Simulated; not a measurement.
# The cost of calculations on InGa3N4

The system is a periodic cell of composition InGa3N4. A run at the HSE06 level (96 atoms, 1×1×1 k mesh) took 73 s, on one NVIDIA GB300 GPU and 8 threads of an Arm Neoverse V2. Every run below took under five minutes.

Cell: 96 atoms, space group P1, edges of 9.756, 11.373 and 10.646 Å, angles of 90°, 12.30 Å³ per atom. Single point with forces, populations and analysis of states, computed with an electronic-structure code. Settings: plane waves to 420 eV with PAW; a 1×1×1 k mesh; no spin polarisation. HSE06 took 73 s on one NVIDIA GB300 GPU and 8 threads of an Arm Neoverse V2. Result: gap 2.33 eV, largest force 0.206 eV/Å.

Starting cell: 96 atoms, space group P1, edges of 9.814, 11.332 and 10.635 Å, angles of 90°, 12.32 Å³ per atom. Relaxation of the atoms and part of the cell, computed with an electronic-structure code. Further output: populations. Settings: plane waves to 420 eV with PAW; a 1×1×1 shifted k mesh; no spin polarisation. PBEsol took 24 s on one NVIDIA GB300 GPU and 8 threads of an Arm Neoverse V2. Result: relaxed volume 12.30 Å³/atom, gap 3.45 eV.

The HSE06 run was launched with `dft run in.yaml --threads 8 --pin off --max-ram 118750MiB --runs-dir r --events-out ev --progress --plain --backend cuda --devices 0,`.

Times are wall-clock times, each measured once on a host shared with other jobs, which makes it rough. Other jobs may have used the GPU too. The times of the program are those of a development build of December 2026. Gaps are read on the k mesh, which can miss the band edges. Results belong to these settings; their convergence is not shown here.
